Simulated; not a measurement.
# CH3CuGeSi: results and run times by method

CH3CuGeSi has 7 atoms, and is taken here as neutral and with spin multiplicity 1. A run at the r²SCAN-D4/def2-SVP level (110 basis functions) took 1.2 s, on 2 threads of an Intel Xeon 6975P-C (Granite Rapids). Every run below took under ten seconds.

Neighbour distances include: Cu–Ge 2.51 Å, Cu–Si 2.90 Å, Ge–C 1.90 Å, Si–C 1.79 Å. Single points, run with an electronic-structure code. Each one ran with 2 threads of an Intel Xeon 6975P-C (Granite Rapids).
- r²SCAN-D4 (def2-SVP, 110 functions; no search from other starts): 1.2 s; energy −4046.14117 hartree, HOMO–LUMO gap 2.60 eV
- HF (STO-3G, 53 functions): 1.3 s; energy −3996.71956 hartree

No ratio is drawn from the two times, since the runs differ in settings.

The r²SCAN-D4/def2-SVP run was launched with `dft run input.yaml --threads 2 --pin off --max-ram 4350MiB --events-out events.jsonl --progress --plain --runs-dir runs`.

Times are wall-clock times, each measured once on a shared host, where other jobs can slow it. The times of the program are those of a development build of December 2026. Unless noted, its times include a search for a lower state from other starts. Results belong to these settings; their convergence is not shown here.
